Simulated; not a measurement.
# Timings for RbSrF3: PBE, HSE06 and more

The system is a crystal of composition RbSrF3. A run at the HSE06 level (5 atoms, 4×4×4 k mesh) needed 60 s, on 4 threads of an AMD EPYC (Zen 3).

Cell: 5 atoms, space group Pm-3m, edges of 4.725 Å, angles of 90°, 21.09 Å³ per atom. Single points with forces and stress, run with an electronic-structure code. Settings: no spin polarisation.

| Method | Basis | k mesh | Gap (eV) | Pressure (GPa) | Wall time | Hardware | Notes |
| --- | --- | --- | --- | --- | --- | --- | --- |
| PBE | PAW, 420 eV | 6×6×6 | 5.83 | 1.6 | 2.5 s | 4 threads, AMD EPYC (Zen 3) | also bands on a path |
| r²SCAN | PAW, 500 eV | 4×4×4 | 6.56 | 0.0 | 1.7 s | 4 threads, Arm Neoverse V1 |  |
| HSE06 | PAW, 420 eV | 4×4×4 | 7.80 | 0.6 | 60 s | 4 threads, AMD EPYC (Zen 3) | also bands on a path |

No ratio to PBE is drawn for r²SCAN or HSE06, since the runs differ in hardware or settings.

The HSE06 run was launched with `dft run input.yaml --threads 4 --pin off --max-ram 4608MiB --backend cpu --events-out ev --progress --plain --runs-dir out`.

Times are wall-clock times, each measured once on a shared host, where other jobs can slow it. The times of the program are those of a development build of December 2026. Gaps are read on the k mesh, which can miss the band edges. The results hold for the settings shown, and need not be converged.
